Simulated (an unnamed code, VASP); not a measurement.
# How long does r²SCAN take for Ga13Al3As16?

The system is a periodic cell of composition Ga13Al3As16. A run at the r²SCAN level (64 atoms, 1×1×1 shifted k mesh) needed 12 s in the unnamed code, on one NVIDIA H100 GPU and 4 threads of an AMD EPYC 7R13 (Zen 3).

Cell: 64 atoms, space group P1, edges of 11.325 Å, angles of 90°, 22.70 Å³ per atom. Single point with forces, populations and analysis of states, computed with the unnamed code. Settings: plane waves to 500 eV with PAW; a 1×1×1 shifted k mesh; no spin polarisation; symmetry off. r²SCAN took 12 s on one NVIDIA H100 GPU and 4 threads of an AMD EPYC 7R13 (Zen 3). Result: gap 1.91 eV, largest force 0.041 eV/Å.

The cell is the same as above. Single point with forces and stress, computed with VASP 6.6.1. Settings: plane waves to 500 eV with PAW (Al, As, Ga_d); a 1×1×1 shifted k mesh; no spin polarisation; symmetry off; PBEsol. Result: gap 1.42 eV, pressure 0.2 GPa, largest force 0.025 eV/Å.

The r²SCAN run was launched with `dft run in.yaml --threads 4 --pin off --max-ram 61750MiB --runs-dir r --events-out ev --progress --plain --backend cuda --devices 0, --max-vram 37GiB`.

Times are wall-clock times, each measured once on a shared host, where other jobs can slow it. Other jobs may have used the GPU too. The times of the unnamed code are those of a development build of December 2026. Gaps are read on the k mesh, which can miss the band edges. Results belong to these settings; their convergence is not shown here.
